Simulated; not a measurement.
# How long does BHLYP take for C2H10BPSi?

C2H10BPSi (SMILES CB(P)C[SiH3]) has 15 atoms, and is taken here as neutral and with spin multiplicity 3, which need not be its ground state. A run at the BHLYP-D3(BJ)-ATM/6-31G* level (98 basis functions) finished in 32 s, on 4 threads of an Arm Neoverse V2. Every run below took under a minute.

Neighbour distances include: B–P 1.90 Å, Si–C 1.89 Å, B–C 1.55 to 1.57 Å, P–H 1.41 to 1.42 Å. Single points, run with an electronic-structure code. Each run used 4 threads of an Arm Neoverse V2.
- wPBEh (aug-cc-pVDZ, 213 functions; restricted open-shell; density fitting): 19 s; energy −737.43390 hartree
- BHLYP-D3(BJ)-ATM (6-31G*, 98 functions; unrestricted): 32 s; energy −737.67348 hartree

No cost ratio is given, since the runs differ in settings.

The BHLYP-D3(BJ)-ATM/6-31G* run was launched with `dft run in.yaml --threads 4 --pin off --events-out ev --progress --plain --max-ram 10444MiB`.

Each time is the wall time of a single run on a host shared with other jobs, which makes it rough. The program was a development build of December 2026, and later builds may differ in speed. Unless noted, its times include a search for a lower state from other starts. The results hold for the settings shown, and need not be converged.
